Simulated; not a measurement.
# Timings for HfBrCl3: BLYP, CCSD(T) and more

HfBrCl3 (SMILES [Cl][Hf]([Cl])([Cl])[Br]) has 5 atoms, and is taken here as neutral and with spin multiplicity 1. A run at the CCSD(T)/def2-TZVPP level (230 basis functions) took 5.2 min, on 4 threads of an Arm Neoverse V1. Every run below took under ten minutes.

Neighbour distances: Hf–Br 2.47 Å, Hf–Cl 2.32 Å. Single points, computed with an electronic-structure code. Settings: core potential. Each run used 4 threads of an Arm Neoverse V1.

| Method | Basis | Energy (hartree) | Correlation energy (hartree) | HOMO–LUMO gap (eV) | Dipole (D) | Wall time | Notes |
| --- | --- | --- | --- | --- | --- | --- | --- |
| BLYP-D4 | def2-TZVPP (230 functions) | −4003.16108 | – | 4.92 | – | 3.0 s |  |
| revPBE-D4 | def2-TZVPP (230 functions) | −4002.73595 | – | 4.98 | – | 3.1 s |  |
| B97M-V | def2-TZVPP (230 functions) | −4002.34730 | – | 5.61 | – | 13 s |  |
| r²SCAN-D4 | def2-TZVPP (230 functions) | −4003.07886 | – | 5.47 | 0.06 | 9.5 s | also forces |
| HSE06-D4 | def2-TZVPP (230 functions) | −4002.37564 | – | 6.26 | – | 6.5 s |  |
| PBE0-D4 | def2-TZVPP (230 functions) | −4002.39529 | – | 7.04 | – | 6.0 s |  |
| r²SCAN0-D4 | def2-TZVPP (230 functions) | −4003.02307 | – | 7.38 | – | 11 s |  |
| B2PLYP | def2-TZVPP (230 functions) | −4002.28164 | – | – | – | 9.0 s | 24 frozen orbitals |
| MP2 | def2-QZVPP (380 functions) | −4000.44871 | −1.57559 | – | – | 25 s | 24 frozen orbitals |
| RPA@PBE | def2-TZVPP (230 functions) | −4000.48136 | −1.77575 | – | – | 8.5 s | 24 frozen orbitals |
| CCSD(T) | def2-TZVPP (230 functions) | −4000.02603 | −1.24077 | – | – | 5.2 min | 24 frozen orbitals |

On like hardware and at like settings, B2PLYP/def2-TZVPP took about 3.0 times as long as BLYP-D4/def2-TZVPP, RPA@PBE/def2-TZVPP about 2.8 times and CCSD(T)/def2-TZVPP about 100 times. No ratio to BLYP-D4/def2-TZVPP is drawn for r²SCAN-D4/def2-TZVPP or MP2/def2-QZVPP, since the runs differ in settings.

The CCSD(T)/def2-TZVPP run was launched with `dft run in.yaml --threads 4 --pin off --events-out ev --progress --plain --max-ram 10444MiB`.

Each time is the wall time of a single run on a host shared with other jobs, which makes it rough. The program was a development build of December 2026, and later builds may differ in speed. Unless noted, its times include a search for a lower state from other starts. The results hold for the settings shown, and need not be converged.
